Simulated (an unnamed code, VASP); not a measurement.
Timings for Si32C33: PBEsol, HSE06 and more

The system is a supercell of composition Si32C33 with a charge of −2 per cell. A run at the HSE06 level (65 atoms, 1×1×1 shifted k mesh) finished in 14 s in the unnamed code, on one NVIDIA GB300 GPU and 8 threads of an Arm Neoverse V2.

Cell: 65 atoms, edges of 8.714 Å, angles of 90°, 10.18 Å³ per atom. Single points with forces, populations and analysis of states, run with the unnamed code. Settings: a 1×1×1 shifted k mesh; no spin polarisation; symmetry off. Hardware for each run: one NVIDIA GB300 GPU and 8 threads of an Arm Neoverse V2.

Method  Basis        Gap (eV)  Largest force (eV/Å)  Wall time
r²SCAN  PAW, 500 eV  0.62      0.675                 3.3 s
HSE06   PAW, 420 eV  –         0.720                 14 s

No ratio is drawn from the two times, since the runs differ in settings. At one k point in this cell, the results of HSE06 may be off. The forces show that the atoms are well away from equilibrium.

The cell is the same as above. Single points with forces and stress, run with VASP 6.6.1. Settings: a 1×1×1 shifted k mesh; no spin polarisation; symmetry off.

Method  Basis                Largest force (eV/Å)  Hardware
PBEsol  PAW (C, Si), 520 eV  0.538                 1 MPI rank, AMD EPYC 7R13 (Zen 3)
r²SCAN  PAW (C, Si), 580 eV  1.141                 1 MPI rank, Intel Xeon Platinum 8259CL (Cascade Lake)

The forces show that the atoms are well away from equilibrium. r²SCAN includes a first step with PBE.

Each step of the r²SCAN (VASP) run was launched with:
    mpirun -np 1 vasp_std > vasp.out

Each time is the wall time of a single run on a host shared with other jobs, which makes it rough. Other jobs may have used the GPU too. The unnamed code was a development build of December 2026, and later builds may differ in speed. Gaps lie between the cell's highest filled and lowest empty level on the k mesh. The 1×1×1 mesh is coarse, and a denser one would cost more. Results belong to these settings; their convergence is not shown here.
